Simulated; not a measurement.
# How long does r²SCAN take for CH6LiSbSi?

CH6LiSbSi has 10 atoms, and is taken here as neutral and with spin multiplicity 1. A run at the r²SCAN-D4/def2-SVP level (97 basis functions) needed 2.8 s, on 2 threads of an Arm Neoverse V2. Every run below took under ten seconds.

Neighbour distances include: Si–Sb 2.51 Å, Li–Sb 2.75 Å, Si–C 1.90 Å, Li–Si 2.87 Å. Single points, run with an electronic-structure code. Hardware for each run: 2 threads of an Arm Neoverse V2.
- r²SCAN-D4 (def2-SVP, 97 functions; no search from other starts; core potential): 2.8 s; energy −578.78650 hartree
- HF (STO-3G, 52 functions): 0.66 s; energy −6585.15868 hartree

No cost ratio is given, since the runs differ in settings.

The r²SCAN-D4/def2-SVP run was launched with `dft run input.yaml --threads 2 --pin off --max-ram 4350MiB --events-out events.jsonl --progress --plain --runs-dir runs`.

Each time is the wall time of a single run on a host shared with other jobs, which makes it rough. The program was a development build of December 2026, and later builds may differ in speed. Unless noted, its times include a search for a lower state from other starts. The results hold for the settings shown, and need not be converged.
